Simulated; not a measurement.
# Timings for WH3O3Cl2F: PBE, CCSD(T) and more

WH3O3Cl2F has 10 atoms, and is taken here with a charge of +1 and with spin multiplicity 2. A run at the CCSD(T)/def2-TZVPP level (306 basis functions) needed 87 s, on one NVIDIA H100 GPU and 2 threads of an AMD EPYC 7R13 (Zen 3).

Neighbour distances: W–Cl 2.31 to 2.36 Å, W–F 1.90 Å, W–O 1.85 to 1.86 Å, O–H 0.96 Å. Single points, computed with an electronic-structure code. Settings: unrestricted; core potential. Each one ran with one NVIDIA H100 GPU and 2 threads of an AMD EPYC 7R13 (Zen 3).

| Method | Basis | Energy (hartree) | Correlation energy (hartree) | Wall time | Notes |
| --- | --- | --- | --- | --- | --- |
| PBE-D4 | def2-TZVPP (306 functions) | −1314.25632 | – | 10 s |  |
| r²SCAN-D4 | def2-TZVPP (306 functions) | −1314.73110 | – | 15 s |  |
| B3LYP-D4 | def2-TZVPP (306 functions) | −1314.93592 | – | 14 s |  |
| PBE0-D4 | def2-TZVPP (306 functions) | −1314.22222 | – | 13 s |  |
| ωB97M-V | def2-TZVPP (306 functions) | −1314.61619 | – | 12 s |  |
| B2PLYP | def2-TZVPP (306 functions) | −1314.29038 | – | 14 s | 14 frozen orbitals |
| MP2 | def2-QZVPP (539 functions) | −1313.23233 | −2.02774 | 22 s | 14 frozen orbitals |
| CCSD(T) | def2-TZVPP (306 functions) | −1313.09265 | −1.93061 | 87 s | 14 frozen orbitals |

No ratio to PBE-D4/def2-TZVPP is drawn for the higher levels, because of different settings or searches for a lower state.

The CCSD(T)/def2-TZVPP run was launched with `dft run in.yaml --threads 2 --pin off --events-out ev --progress --plain --max-ram 20480MiB --backend cuda --devices 0, --max-vram 18GiB`.

Each time is the wall time of a single run on a host shared with other jobs, which makes it rough. Other jobs may have used the GPU too. The program was a development build of December 2026, and later builds may differ in speed. Unless noted, its times include a search for a lower state from other starts. Results belong to these settings; their convergence is not shown here.
